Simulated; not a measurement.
# What PBE and CCSD(T) cost for CH8O2Si

CH8O2Si has 12 atoms, and is taken here as neutral and with spin multiplicity 1. A run at the CCSD(T)/def2-TZVPP level (247 basis functions) needed 2.0 min, on 4 threads of an Arm Neoverse V1.

Neighbour distances include: Si–O 1.65 to 1.93 Å, Si–C 2.16 Å, Si–H 1.49 Å, O–H 0.96 Å. No bond of normal length joins CH7O2Si and H, which come within 1.26 Å. The geometry comes from a search for a transition state. Single points, computed with an electronic-structure code. Each run used 4 threads of an Arm Neoverse V1.

| Method | Basis | Energy (hartree) | Correlation energy (hartree) | HOMO–LUMO gap (eV) | Wall time | Notes |
| --- | --- | --- | --- | --- | --- | --- |
| LDA | def2-TZVPP (247 functions) | −480.29630 | – | – | 1.1 s |  |
| PBE-D4 | def2-TZVPP (247 functions) | −482.57890 | – | – | 1.7 s |  |
| B97M-V | def2-TZVPP (247 functions) | −482.82045 | – | – | 8.0 s |  |
| r²SCAN-D4 | def2-TZVPP (247 functions) | −482.82130 | – | – | 3.4 s |  |
| HF | STO-3G (32 functions) | −475.18461 | – | – | 0.10 s |  |
| B3LYP-D4 | def2-TZVPP (247 functions) | −482.98346 | – | – | 2.3 s |  |
| PBE0-D4 | def2-TZVPP (247 functions) | −482.61268 | – | 8.34 | 2.5 s |  |
| ωB97M-V | def2-TZVPP (247 functions) | −482.83706 | – | – | 8.0 s |  |
| B2PLYP | def2-TZVPP (247 functions) | −482.67989 | – | – | 4.7 s | 8 frozen orbitals |
| MP2 | def2-QZVPP (481 functions) | −482.16826 | −0.90987 | – | 20 s | 8 frozen orbitals |
| RPA@PBE | def2-TZVPP (247 functions) | −482.55951 | −1.37493 | – | 4.7 s | 8 frozen orbitals |
| CCSD(T) | def2-TZVPP (247 functions) | −482.15077 | −0.91133 | – | 2.0 min | 8 frozen orbitals |

With matching settings and hardware, B2PLYP/def2-TZVPP took about 2.8 times as long as PBE-D4/def2-TZVPP, RPA@PBE/def2-TZVPP about 2.7 times and CCSD(T)/def2-TZVPP about 71 times. No ratio to PBE-D4/def2-TZVPP is drawn for MP2/def2-QZVPP, since the runs differ in settings.

The CCSD(T)/def2-TZVPP run was launched with `dft run in.yaml --threads 4 --pin off --events-out ev --progress --plain --max-ram 9574MiB`.

Times are wall-clock times, each measured once on a host shared with other jobs, which makes it rough. The times of the program are those of a development build of December 2026. Unless noted, its times include a search for a lower state from other starts. The results hold for the settings shown, and need not be converged.
